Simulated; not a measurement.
# Na4Li at 4 levels of theory: results, times and hardware

Na4Li has 5 atoms, and is taken here with a charge of +1 and with spin multiplicity 1. A run at the CCSD(T)/def2-TZVPP level (147 basis functions) finished in 37 s, on 4 threads of an Arm Neoverse V2, building on an earlier run. Every run below took under a minute.

Neighbour distances: Na–Na 3.43 to 3.60 Å, Na–Li 3.18 to 3.20 Å. Single points, run with an electronic-structure code. Settings: no search from other starts; started from an earlier run. Each one ran with 4 threads of an Arm Neoverse V2.

| Method | Basis | Energy (hartree) | Correlation energy (hartree) | HOMO–LUMO gap (eV) | Wall time | Notes |
| --- | --- | --- | --- | --- | --- | --- |
| PBE | def2-TZVP (142 functions) | −656.05535 | – | 0.58 | 1.4 s |  |
| r²SCAN | def2-TZVP (142 functions) | −656.39937 | – | 0.70 | 3.3 s |  |
| PBE0 | def2-TZVP (142 functions) | −656.11456 | – | 1.51 | 1.6 s |  |
| CCSD(T) | def2-TZVPP (147 functions) | −655.51125 | −0.78530 | – | 37 s | 4 frozen orbitals |

No ratio to PBE/def2-TZVP is drawn for r²SCAN/def2-TZVP, PBE0/def2-TZVP or CCSD(T)/def2-TZVPP, because of different settings or a start from an earlier run.

The CCSD(T)/def2-TZVPP run was launched with `dft run in.yaml --threads 4 --pin off --events-out ev --progress --plain --max-ram 3916MiB`.

Times are wall-clock times, each measured once on a host shared with other jobs, which makes it rough. The program was a development build of December 2026, and later builds may differ in speed. The results hold for the settings shown, and need not be converged.
